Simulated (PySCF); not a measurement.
# The cost of calculations on LuI4

LuI4 has 5 atoms, and is taken here with a charge of −1 and with spin multiplicity 1. A run at the M06-L level (185 basis functions) took 14 s in PySCF, on 4 threads of an Arm Neoverse V2, building on an earlier run.

Neighbour distances: Lu–I 2.83 Å. Single points with forces, computed with PySCF 2.14.0. Settings: Lu def2-SVP with ECP28, I def2-SVP with ECP28 (185 functions); density fitting; started from an earlier run. Each run used 4 threads of an Arm Neoverse V2.
- revPBE: 12 s; energy −2427.96280 hartree, HOMO–LUMO gap 4.58 eV
- M06-L: 14 s; energy −2427.46733 hartree, HOMO–LUMO gap 4.90 eV

No ratio is drawn from the two times, because of a start from an earlier run.

The M06-L run was launched with `OMP_NUM_THREADS=4 python run.py`.

Each time is the wall time of a single run on a host shared with other jobs, which makes it rough. Results belong to these settings; their convergence is not shown here.
